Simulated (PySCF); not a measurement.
# What WP04 and PBE0 cost for C8H10N2Si

C8H10N2Si (SMILES C#CCC(=C)c1cncn1[SiH3]) has 21 atoms, and is taken here as neutral and with spin multiplicity 1. An NMR calculation at the PBE0/pcSseg-1 level (244 basis functions) took 50 s in PySCF, on 1 thread of an Arm Neoverse V2. Every run below took under five minutes.

Neighbour distances include: Si–N 1.78 Å, C–N 1.31 to 1.39 Å, C–C 1.21 to 1.52 Å, Si–H 1.49 Å. NMR calculations, computed with PySCF 2.14.0 (with in-house routines). Settings: density fitting. Hardware for each run: 1 thread of an Arm Neoverse V2.
- PBE0 (pcSseg-1, 244 functions; continuum solvent, cyclohexane): 50 s; mean C shielding 74.8 ppm, mean H shielding 26.30 ppm, HOMO–LUMO gap 5.53 eV
- WP04 (pcSseg-2, 543 functions): 3.7 min; mean C shielding 61.3 ppm, mean H shielding 27.00 ppm, HOMO–LUMO gap 4.50 eV

No cost ratio is given, since the runs differ in settings.

Times are wall-clock times, each measured once on a shared host, where other jobs can slow it. The results hold for the settings shown, and need not be converged.
